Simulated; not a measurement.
# SrW3Se2: results and run times by method

The system is a periodic cell of composition SrW3Se2. A run at the r²SCAN level (6 atoms, 8×8×4 k mesh) took 22 s, on 1 thread of an AMD EPYC 9R45 (Zen 5). Every run below took under a minute.

Starting cell: 6 atoms, space group P1, edges of 4.178, 4.216 and 8.503 Å, angles of 76.7°, 76.4° and 68.4°, 22.27 Å³ per atom. Relaxation of cell and atoms, computed with an electronic-structure code. Settings: plane waves to 420 eV with PAW; a 4×4×2 k mesh; no spin polarisation. PBE took 50 s on 1 thread of an AMD EPYC 9R45 (Zen 5). Result: relaxed volume 23.46 Å³/atom, no gap.

Another cell: 6 atoms, space group C2/m, edges of 4.243, 4.243 and 9.385 Å, angles of 107.7°, 107.7° and 62.2°, 23.28 Å³ per atom. Single point with forces and stress, computed with an electronic-structure code. Settings: plane waves to 500 eV with PAW; an 8×8×4 k mesh; no spin polarisation. r²SCAN took 22 s on 1 thread of an AMD EPYC 9R45 (Zen 5). Result: no gap, pressure −1.7 GPa, largest force 0.279 eV/Å.

The r²SCAN run was launched with `dft run input.yaml --threads 1 --pin off --max-ram 2560MiB --backend cpu --events-out ev --progress --plain --runs-dir out`.

Times are wall-clock times, each measured once on a host shared with other jobs, which makes it rough. The times of the program are those of a development build of December 2026. The results hold for the settings shown, and need not be converged.
